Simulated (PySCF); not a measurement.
# Timings for ErB3NH15: TPSS and TPSSh

ErB3NH15 has 20 atoms, and is taken here as neutral and with spin multiplicity 1. A run at the TPSSh level (164 basis functions) finished in 17 s in PySCF, on 4 threads of an Arm Neoverse V1, building on an earlier run.

Neighbour distances include: Er–N 2.46 Å, Er–B 2.44 Å, Er–H 2.23 to 2.29 Å, N–H 1.02 Å. Single points with forces, computed with PySCF 2.14.0. Settings: Er lcecp-1-SVP with ECP57, B def2-SVP, H def2-SVP, N def2-SVP (164 functions); density fitting; 11 f electrons in the core, outside the multiplicity; started from an earlier run. Each one ran with 4 threads of an Arm Neoverse V1.
- TPSS: 17 s; energy −176.63412 hartree, HOMO–LUMO gap 6.47 eV, dipole 5.83 D
- TPSSh: 17 s; energy −176.61905 hartree, HOMO–LUMO gap 7.25 eV, dipole 5.84 D

No cost ratio is given, because of a start from an earlier run.

The TPSSh run was launched with `OMP_NUM_THREADS=4 python run.py`.

Times are wall-clock times, each measured once on a host shared with other jobs, which makes it rough. The results hold for the settings shown, and need not be converged.
